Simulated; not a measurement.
# The cost of calculations on CH3F3OTi

CH3F3OTi has 9 atoms, and is taken here as neutral and with spin multiplicity 1. A run at the r²SCAN-D4/def2-SVP level (116 basis functions) took 1.1 s, on 2 threads of an AMD EPYC 9R45 (Zen 5). Every run below took under ten seconds.

Neighbour distances include: Ti–F 2.35 to 2.36 Å, Ti–O 1.95 Å, Ti–C 2.29 Å, C–F 1.31 to 1.47 Å. Single points, computed with an electronic-structure code. Each run used 2 threads of an AMD EPYC 9R45 (Zen 5).
- r²SCAN-D4 (def2-SVP, 116 functions; no search from other starts): 1.1 s; energy −1263.44442 hartree, HOMO–LUMO gap 3.45 eV
- HF (STO-3G, 46 functions): 0.18 s; energy −1246.95732 hartree

No ratio is drawn from the two times, since the runs differ in settings.

The r²SCAN-D4/def2-SVP run was launched with `dft run input.yaml --threads 2 --pin off --max-ram 5220MiB --events-out events.jsonl --progress --plain --runs-dir runs`.

Each time is the wall time of a single run on a host shared with other jobs, which makes it rough. The program was a development build of December 2026, and later builds may differ in speed. Unless noted, its times include a search for a lower state from other starts. Results belong to these settings; their convergence is not shown here.
